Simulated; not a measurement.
# C2H6O2Si at 12 levels of theory: results, times and hardware

C2H6O2Si has 11 atoms, and is taken here as neutral and with spin multiplicity 1. A run at the CCSD(T)/def2-TZVPP level (250 basis functions) needed 1.9 min, on 4 threads of an Arm Neoverse V2.

Neighbour distances include: Si–C 1.86 Å, C–O 1.30 to 1.43 Å, Si–H 1.50 to 1.51 Å, O–H 0.97 Å. The geometry need not be a minimum. Single points, computed with an electronic-structure code. Each run used 4 threads of an Arm Neoverse V2.

| Method | Basis | Energy (hartree) | Correlation energy (hartree) | HOMO–LUMO gap (eV) | Wall time | Notes |
| --- | --- | --- | --- | --- | --- | --- |
| BLYP-D4 | def2-TZVPP (250 functions) | −519.75262 | – | – | 1.7 s |  |
| PBE-D4 | def2-TZVPP (250 functions) | −519.39409 | – | – | 1.7 s |  |
| B97M-V | def2-TZVPP (250 functions) | −519.67873 | – | – | 6.5 s |  |
| r²SCAN-D4 | def2-TZVPP (250 functions) | −519.65047 | – | – | 3.1 s |  |
| HF | STO-3G (35 functions) | −511.48267 | – | – | 0.10 s |  |
| B3LYP-D4 | def2-TZVPP (250 functions) | −519.83371 | – | – | 1.9 s |  |
| PBE0-D4 | def2-TZVPP (250 functions) | −519.42174 | – | 4.33 | 2.0 s |  |
| ωB97M-V | def2-TZVPP (250 functions) | −519.68487 | – | – | 6.0 s |  |
| PBE-QIDH | def2-TZVPP (250 functions) | −519.28950 | – | – | 4.9 s | 9 frozen orbitals |
| MP2 | def2-QZVPP (478 functions) | −518.92102 | −0.99273 | – | 18 s | 9 frozen orbitals |
| RPA@PBE | def2-TZVPP (250 functions) | −519.35427 | −1.51530 | – | 4.1 s | 9 frozen orbitals |
| CCSD(T) | def2-TZVPP (250 functions) | −518.91380 | −1.00490 | – | 1.9 min | 9 frozen orbitals |

At the same numerical settings on the same kind of machine, PBE-QIDH/def2-TZVPP took about 2.9 times as long as PBE-D4/def2-TZVPP, RPA@PBE/def2-TZVPP about 2.4 times and CCSD(T)/def2-TZVPP about 68 times. No ratio to PBE-D4/def2-TZVPP is drawn for MP2/def2-QZVPP, since the runs differ in settings.

The CCSD(T)/def2-TZVPP run was launched with `dft run in.yaml --threads 4 --pin off --events-out ev --progress --plain --max-ram 9574MiB`.

Times are wall-clock times, each measured once on a shared host, where other jobs can slow it. The times of the program are those of a development build of December 2026. Unless noted, its times include a search for a lower state from other starts. Results belong to these settings; their convergence is not shown here.
